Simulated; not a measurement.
# How long does PBE0 take for C3H10FPSi?

C3H10FPSi (SMILES CC(C)[SiH](F)P) has 16 atoms, and is taken here as neutral and with spin multiplicity 3, which need not be its ground state. A run at the PBE0/def2-SVPD level (211 basis functions) needed 55 s, on 4 threads of an Arm Neoverse V1.

Neighbour distances include: Si–P 2.28 Å, Si–F 1.65 Å, Si–C 1.90 Å, C–C 1.54 Å. Single point, computed with an electronic-structure code. Settings: def2-SVPD (211 functions); unrestricted. PBE0 took 55 s on 4 threads of an Arm Neoverse V1. Result: energy −850.05362 hartree.

Another geometry was used too. Neighbour distances include: Si–P 2.24 Å, Si–F 1.62 Å, Si–C 1.91 Å, C–C 1.53 Å. Single point, run with an electronic-structure code. Settings: def2-SVP (142 functions); unrestricted; no search from other starts. r²SCAN-D4 took 6.3 s on 4 threads of an Arm Neoverse V1. Result: energy −850.34879 hartree.

The PBE0/def2-SVPD run was launched with `dft run input.yaml --threads 4 --pin off --max-ram 7830MiB --events-out events.jsonl --progress --plain --runs-dir runs`.

Times are wall-clock times, each measured once on a shared host, where other jobs can slow it. The program was a development build of December 2026, and later builds may differ in speed. Unless noted, its times include a search for a lower state from other starts. Results belong to these settings; their convergence is not shown here.
